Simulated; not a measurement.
# What PBE and CCSD(T) cost for C2H5ClO2Si

C2H5ClO2Si (SMILES OC=C(O)[SiH2]Cl) has 11 atoms, and is taken here as neutral and with spin multiplicity 1. A run at the CCSD(T)/def2-TZVPP level (278 basis functions) needed 5.2 min, on 4 threads of an Arm Neoverse V1.

Neighbour distances include: Si–Cl 2.07 Å, Si–C 1.84 Å, C–O 1.34 to 1.39 Å, C–C 1.34 Å. Single points, computed with an electronic-structure code. Each one ran with 4 threads of an Arm Neoverse V1.

| Method | Basis | Energy (hartree) | Correlation energy (hartree) | HOMO–LUMO gap (eV) | Dipole (D) | Wall time | Notes |
| --- | --- | --- | --- | --- | --- | --- | --- |
| PBE-D4 | def2-TZVPP (278 functions) | −978.92507 | – | 4.27 | 0.42 | 3.1 s | also forces |
| r²SCAN-D4 | def2-TZVPP (278 functions) | −979.33903 | – | 4.75 | 0.37 | 6.0 s | also forces |
| PBE0-D4 | def2-TZVPP (278 functions) | −978.99315 | – | 6.37 | – | 4.2 s |  |
| ωB97M-V | def2-TZVPP (278 functions) | −979.39137 | – | 10.44 | 0.23 | 15 s | also forces |
| ωB97X-V | def2-TZVPP (278 functions) | −979.32301 | – | 10.76 | – | 10 s |  |
| B2PLYP | def2-TZVPP (278 functions) | −979.09416 | – | – | – | 7.5 s | 14 frozen orbitals |
| MP2 | def2-QZVPP (518 functions) | −978.17970 | −1.19310 | – | – | 31 s | 14 frozen orbitals |
| CCSD(T) | def2-TZVPP (278 functions) | −978.14895 | −1.19489 | – | – | 5.2 min | 14 frozen orbitals |

With matching settings and hardware, r²SCAN-D4/def2-TZVPP took about 2.0 times as long as PBE-D4/def2-TZVPP, and ωB97M-V/def2-TZVPP about 4.7 times. No ratio to PBE-D4/def2-TZVPP is drawn for the other higher levels, since the runs differ in settings.

The CCSD(T)/def2-TZVPP run was launched with `dft run in.yaml --threads 4 --pin off --events-out ev --progress --plain --max-ram 10444MiB`.

Times are wall-clock times, each measured once on a shared host, where other jobs can slow it. The times of the program are those of a development build of December 2026. Unless noted, its times include a search for a lower state from other starts. The results hold for the settings shown, and need not be converged.
